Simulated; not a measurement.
# Timings for CH5OSi: PBE, CCSD(T) and more

CH5OSi has 8 atoms, and is taken here with a charge of −1 and with spin multiplicity 1. A run at the CCSD(T)/def2-TZVPPD level (210 basis functions) took 65 s, on 2 threads of an Arm Neoverse V2.

Neighbour distances include: Si–O 1.69 Å, Si–C 1.91 Å, C–O 1.49 Å, Si–H 1.52 to 1.56 Å. Single points, computed with an electronic-structure code. Settings: def2-TZVPPD (210 functions). Each one ran with 2 threads of an Arm Neoverse V2.

| Method | Energy (hartree) | Correlation energy (hartree) | HOMO–LUMO gap (eV) | Wall time | Notes |
| --- | --- | --- | --- | --- | --- |
| PBE-D4 | −405.59272 | – | – | 2.4 s |  |
| r²SCAN-D4 | −405.78686 | – | – | 4.0 s |  |
| B3LYP-D4 | −405.91315 | – | – | 3.5 s |  |
| PBE0-D4 | −405.62343 | – | 4.53 | 3.0 s |  |
| ωB97M-V | −405.80117 | – | – | 10 s |  |
| CCSD(T) | −405.21209 | −0.62689 | – | 65 s | 7 frozen orbitals |

At the same numerical settings on the same kind of machine, r²SCAN-D4 took about 1.6 times as long as PBE-D4, ωB97M-V about 4.2 times and CCSD(T) about 27 times.

The CCSD(T) run was launched with `dft run in.yaml --threads 2 --pin off --events-out ev --progress --plain --max-ram 4352MiB`.

Times are wall-clock times, each measured once on a host shared with other jobs, which makes it rough. The program was a development build of December 2026, and later builds may differ in speed. Unless noted, its times include a search for a lower state from other starts. Results belong to these settings; their convergence is not shown here.
